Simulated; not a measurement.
# Timings for CH2BClFO: PBE, CCSD(T) and more

CH2BClFO has 7 atoms, and is taken here as neutral and with spin multiplicity 2. A run at the CCSD(T)/def2-SVP level (84 basis functions) needed 14 s, on 1 thread of an AMD EPYC 9R45 (Zen 5). Every run below took under a minute.

Neighbour distances include: B–Cl 1.77 Å, C–O 1.36 Å, B–F 1.32 Å, B–O 1.35 Å. Single points, run with an electronic-structure code. Settings: def2-SVP (84 functions); unrestricted. Each one ran with 1 thread of an AMD EPYC 9R45 (Zen 5).

| Method | Energy (hartree) | Correlation energy (hartree) | Wall time | Notes |
| --- | --- | --- | --- | --- |
| PBE | −698.73335 | – | 1.4 s |  |
| r²SCAN | −699.04249 | – | 2.5 s |  |
| HF | −697.29555 | – | 0.67 s |  |
| B3LYP | −699.20395 | – | 1.8 s |  |
| ωB97M-V | −699.09130 | – | 6.3 s |  |
| MP2 | −697.98414 | −0.68859 | 0.76 s | 9 frozen orbitals |
| CCSD(T) | −698.03515 | −0.73960 | 14 s | 9 frozen orbitals |

No ratio to PBE is drawn for the higher levels, because of different settings or searches for a lower state. MP2 gives 93 % of the correlation energy of CCSD(T).

The CCSD(T) run was launched with `dft run molecule.yaml --threads 1 --pin off --max-ram 3480MiB --events-out events.jsonl --progress --plain --runs-dir runs`.

Each time is the wall time of a single run on a host shared with other jobs, which makes it rough. The program was a development build of December 2026, and later builds may differ in speed. Unless noted, its times include a search for a lower state from other starts. The results hold for the settings shown, and need not be converged.
